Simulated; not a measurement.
# The cost of calculations on C4H10O

C4H10O (SMILES COC(C)C) has 15 atoms, and is taken here as neutral and with spin multiplicity 3, which need not be its ground state. A run at the B3LYP-D4/def2-TZVP level (215 basis functions) took 8.8 s, on 4 threads of an Intel Xeon Platinum 8488C (Sapphire Rapids).

Neighbour distances: C–O 1.41 to 1.43 Å, C–C 1.52 to 1.53 Å, C–H 1.09 to 1.10 Å. Single point with forces, run with an electronic-structure code. Settings: def2-TZVP (215 functions); unrestricted. B3LYP-D4 took 8.8 s on 4 threads of an Intel Xeon Platinum 8488C (Sapphire Rapids). Result: energy −233.51101 hartree, dipole 1.45 D.

Another geometry was used too. Neighbour distances: C–O 1.40 to 1.42 Å, C–C 1.51 to 1.52 Å, C–H 1.09 to 1.10 Å. Single point, computed with an electronic-structure code. Settings: 3-21G (65 functions); unrestricted. PBE took 9.3 s on 1 thread of an Arm Neoverse V1. Result: energy −231.78839 hartree.

The B3LYP-D4/def2-TZVP run was launched with `dft run input.yaml --threads 4 --pin off --max-ram 11264MiB --backend cpu --events-out ev --progress --plain --runs-dir out`.

Times are wall-clock times, each measured once on a shared host, where other jobs can slow it. The times of the program are those of a development build of December 2026. Unless noted, its times include a search for a lower state from other starts. The results hold for the settings shown, and need not be converged.
